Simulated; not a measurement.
# How long does r²SCAN take for CaPb?

The system is a crystal of composition CaPb. A relaxation of cell and atoms at the r²SCAN level (4 atoms, 6×6×4 k mesh) finished in 2.8 min, on 1 thread of a virtual AMD Turin (Zen 5). Every run below took under five minutes.

Starting cell: 4 atoms, space group P6_3/mmc, edges of 4.506, 4.506 and 6.437 Å, angles of 90°, 90° and 120°, 28.29 Å³ per atom. Relaxations of cell and atoms, run with an electronic-structure code. Settings: a 6×6×4 k mesh; no spin polarisation.
- PBE (plane waves to 420 eV with PAW): 83 s on 1 thread of an Intel Xeon Platinum 8375C (Ice Lake); relaxed volume 32.57 Å³/atom, no gap
- r²SCAN (plane waves to 500 eV with PAW): 2.8 min on 1 thread of a virtual AMD Turin (Zen 5); relaxed volume 31.90 Å³/atom, no gap

No cost ratio is given, since the runs differ in hardware and settings.

The r²SCAN run was launched with `dft run input.yaml --threads 1 --pin off --max-ram 3072MiB --backend cpu --events-out ev --progress --plain --runs-dir out`.

Times are wall-clock times, each measured once on a host shared with other jobs, which makes it rough. The program was a development build of December 2026, and later builds may differ in speed. The results hold for the settings shown, and need not be converged.
